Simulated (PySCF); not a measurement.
# C2H2KO at 5 levels of theory: results, times and hardware

C2H2KO has 6 atoms, and is taken here with a charge of +1 and with spin multiplicity 1. A run at the HSE06/def2-TZVP level (138 basis functions) took 5.9 s in PySCF, on 1 thread of an Arm Neoverse V2. Every run below took under ten seconds.

Neighbour distances include: K–O 2.77 Å, K–C 2.97 to 3.46 Å, C–O 1.31 Å, C–C 1.21 Å. Single points, run with PySCF 2.14.0 (with in-house routines). Settings: def2-TZVP (138 functions); density fitting. Each run used 1 thread of an Arm Neoverse V2.

| Method | Energy (hartree) | HOMO–LUMO gap (eV) | Wall time |
| --- | --- | --- | --- |
| BP86-D3(BJ) | −752.42914 | 5.07 | 4.8 s |
| OPBE | −752.30003 | 4.76 | 4.8 s |
| r²SCAN-D3(BJ) | −752.25531 | 5.88 | 8.0 s |
| HSE06 | −752.06134 | 6.03 | 5.9 s |
| PBE0-D3(BJ) | −752.03036 | 6.74 | 2.4 s |

With matching settings and hardware, HSE06 took about 1.2 times as long as BP86-D3(BJ). No ratio to BP86-D3(BJ) is drawn for r²SCAN-D3(BJ) or PBE0-D3(BJ), because of different settings or a very short run.

Times are wall-clock times, each measured once on a shared host, where other jobs can slow it. Results belong to these settings; their convergence is not shown here.
